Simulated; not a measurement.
# Hf2CN at 6 levels of theory: results, times and hardware

The system is a crystal of composition Hf2CN. A run at the HSE06-D3(BJ) level (4 atoms, 6×6×6 k mesh) finished in 49 s, on 4 threads of an Arm Neoverse V1. Every run below took under five minutes.

Cell: 4 atoms, space group R-3m, edges of 5.608 Å, angles of 33.5°, 11.97 Å³ per atom. Single points with forces, stress and populations, run with an electronic-structure code. Settings: plane waves to 420 eV with PAW; a 6×6×6 k mesh; no spin polarisation. Each one ran with 4 threads of an Arm Neoverse V1.

| Method | Gap (eV) | Pressure (GPa) | Largest force (eV/Å) | Wall time | Notes |
| --- | --- | --- | --- | --- | --- |
| PBE | none | 4.8 | 0.077 | 1.3 s | also fields on a grid |
| HF | none | 16.3 | 0.008 | 85 s | also DOS and fields on a grid |
| HSE06-D3(BJ) | none | −5.7 | 0.040 | 49 s | also DOS |
| PBE0 | none | 1.6 | 0.088 | 57 s | also DOS and fields on a grid |

On like hardware and at like settings, PBE0 took about 0.67 times as long as HF. A ratio under one can come from fewer iterations or a quieter host. No ratio to HF is drawn for HSE06-D3(BJ), since the runs differ in settings.

The starting cell is the same as above. Relaxations at fixed volume, run with an electronic-structure code. Settings: an 8×8×8 k mesh; no spin polarisation. Each run used 4 threads of an Arm Neoverse V1.

| Method | Basis | Gap (eV) | Wall time |
| --- | --- | --- | --- |
| PBEsol | PAW, 420 eV | none | 8.4 s |
| r²SCAN | PAW, 500 eV | none | 20 s |

No cost ratio is given, since the runs differ in settings.

The HSE06-D3(BJ) run was launched with `dft run input.yaml --threads 4 --pin off --max-ram 8192MiB --backend cpu --events-out ev --progress --plain --runs-dir out`.

Each time is the wall time of a single run on a host shared with other jobs, which makes it rough. The times of the program are those of a development build of December 2026. Results belong to these settings; their convergence is not shown here.
